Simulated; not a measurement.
How long does r²SCAN take for C4H11BSSi?

C4H11BSSi (SMILES C[S+]1[BH2-]C12C[SiH2]C2) has 18 atoms, and is taken here as neutral and with spin multiplicity 1. A run at the r²SCAN-D4/def2-SVP level (161 basis functions) finished in 3.0 s, on 4 threads of an Arm Neoverse V1.

Neighbour distances include: C–S 1.82 to 1.88 Å, B–S 1.99 Å, Si–C 1.91 Å, C–C 1.52 to 1.53 Å. Single points, run with an electronic-structure code. Each run used 4 threads of an Arm Neoverse V1.

Method     Basis                     Energy (hartree)  Wall time  Notes
r²SCAN-D4  def2-SVP (161 functions)  −871.02579        3.0 s      no search from other starts
HF         STO-3G (54 functions)     −859.19504        0.28 s

No ratio is drawn from the two times, since the runs differ in settings.

The r²SCAN-D4/def2-SVP run was launched with:
    dft run input.yaml --threads 4 --pin off --max-ram 7830MiB --events-out events.jsonl --progress --plain --runs-dir runs

Times are wall-clock times, each measured once on a host shared with other jobs, which makes it rough. The program was a development build of December 2026, and later builds may differ in speed. Unless noted, its times include a search for a lower state from other starts. Results belong to these settings; their convergence is not shown here.
